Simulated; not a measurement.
# MgH2 at 3 levels of theory: results, times and hardware

The system is a crystal of composition MgH2. A run at the r²SCAN level (3 atoms, 20×20×20 k mesh) finished in 1.9 min, on 1 thread of an Arm Neoverse V1.

Cell: 3 atoms, space group Fm-3m, edges of 3.364 Å, angles of 120.1°, 119.9° and 90°, 8.97 Å³ per atom. Single points with forces, stress, bands on a path, DOS, Bader charges, populations and fields on a grid, computed with an electronic-structure code. Settings: a 20×20×20 k mesh; no spin polarisation. Each one ran with 1 thread of an Arm Neoverse V1.

| Method | Basis | Gap (eV) | Pressure (GPa) | Wall time |
| --- | --- | --- | --- | --- |
| LDA | PAW, 420 eV | none | −3.2 | 53 s |
| PBE | PAW, 420 eV | none | 0.0 | 55 s |
| r²SCAN | PAW, 500 eV | none | −1.2 | 1.9 min |

No ratio to PBE is drawn for r²SCAN, since the runs differ in settings.

The r²SCAN run was launched with `dft run input.yaml --threads 1 --pin off --max-ram 2560MiB --backend cpu --events-out ev --progress --plain --runs-dir out`.

Times are wall-clock times, each measured once on a host shared with other jobs, which makes it rough. The program was a development build of December 2026, and later builds may differ in speed. Results belong to these settings; their convergence is not shown here.
